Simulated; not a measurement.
What PBE and CCSD(T) cost for B5N5

B5N5 has 10 atoms, and is taken here as neutral and with spin multiplicity 1. A run at the CCSD(T)/def2-SVP level (140 basis functions) needed 28 s, on 4 threads of an Arm Neoverse V2, building on an earlier run.

Neighbour distances: B–N 1.33 Å. Single points, computed with an electronic-structure code. Settings: no search from other starts. Each one ran with 4 threads of an Arm Neoverse V2.

Method      Basis                      Energy (hartree)  Correlation energy (hartree)  HOMO–LUMO gap (eV)  Wall time  Notes
LDA         def2-TZVP (310 functions)  −394.89248        –                             5.66                2.2 s      started from an earlier run
PBE-D4      def2-TZVP (310 functions)  −397.93171        –                             5.63                4.4 s      started from an earlier run; also forces
r²SCAN-D4   def2-TZVP (310 functions)  −398.20764        –                             6.29                8.0 s      started from an earlier run
HF          6-31G (90 functions)       −395.74393        –                             13.98               0.60 s
B3LYP-D4    6-31G (90 functions)       −398.16016        –                             7.47                1.4 s
PBE0-D4     def2-TZVP (310 functions)  −397.94694        –                             7.68                7.5 s      started from an earlier run
r²SCANh-D4  def2-TZVP (310 functions)  −398.18597        –                             7.02                9.5 s      started from an earlier run
B2PLYP      def2-TZVP (310 functions)  −398.11544        –                             –                   12 s       10 frozen orbitals; started from an earlier run
MP2         def2-TZVP (310 functions)  −397.46869        −1.35844                      –                   7.5 s      10 frozen orbitals; started from an earlier run
RPA@PBE     def2-TZVP (310 functions)  −398.11286        −2.10157                      –                   12 s       10 frozen orbitals; started from an earlier run
CCSD(T)     def2-SVP (140 functions)   −396.86141        −1.19278                      –                   28 s       10 frozen orbitals; started from an earlier run

No ratio to PBE-D4/def2-TZVP is drawn for the higher levels, since the runs differ in settings.

The CCSD(T)/def2-SVP run was launched with:
    dft run in.yaml --threads 4 --pin off --events-out ev --progress --plain --max-ram 4787MiB

Each time is the wall time of a single run on a host shared with other jobs, which makes it rough. The program was a development build of December 2026, and later builds may differ in speed. Results belong to these settings; their convergence is not shown here.
